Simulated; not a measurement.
# Si3H4ClF at 2 levels of theory: results, times and hardware

Si3H4ClF has 9 atoms, and is taken here with a charge of −1 and with spin multiplicity 2. A run at the CCSD(T)/aug-cc-pVDZ level (167 basis functions) finished in 2.9 min, on 4 threads of an Arm Neoverse V2. Every run below took under five minutes.

Neighbour distances: Si–Cl 2.05 Å, Si–Si 2.28 to 2.36 Å, Si–F 1.60 Å, Si–H 1.48 to 1.49 Å. Single point with forces, run with an electronic-structure code. Settings: ANO-RCC-VTZP (222 functions); unrestricted. B3LYP took 27 s on 4 threads of an Arm Neoverse V2. Result: energy −1434.52301 hartree.

Another geometry was used too. Neighbour distances: Si–Cl 2.06 Å, Si–Si 2.22 to 2.36 Å, Si–F 1.47 Å, Si–H 1.24 to 1.67 Å. No bond of normal length joins Si3H3ClF and H, which come within 1.79 Å. The geometry need not be a minimum. Single point, computed with an electronic-structure code. Settings: aug-cc-pVDZ (167 functions); unrestricted. CCSD(T) (21 frozen orbitals) took 2.9 min on 4 threads of an Arm Neoverse V2. Result: energy −1428.76554 hartree, correlation energy −0.75972 hartree.

The CCSD(T)/aug-cc-pVDZ run was launched with `dft run in.yaml --threads 4 --pin off --events-out ev --progress --plain --max-ram 10444MiB`.

Times are wall-clock times, each measured once on a host shared with other jobs, which makes it rough. The program was a development build of December 2026, and later builds may differ in speed. Unless noted, its times include a search for a lower state from other starts. Results belong to these settings; their convergence is not shown here.
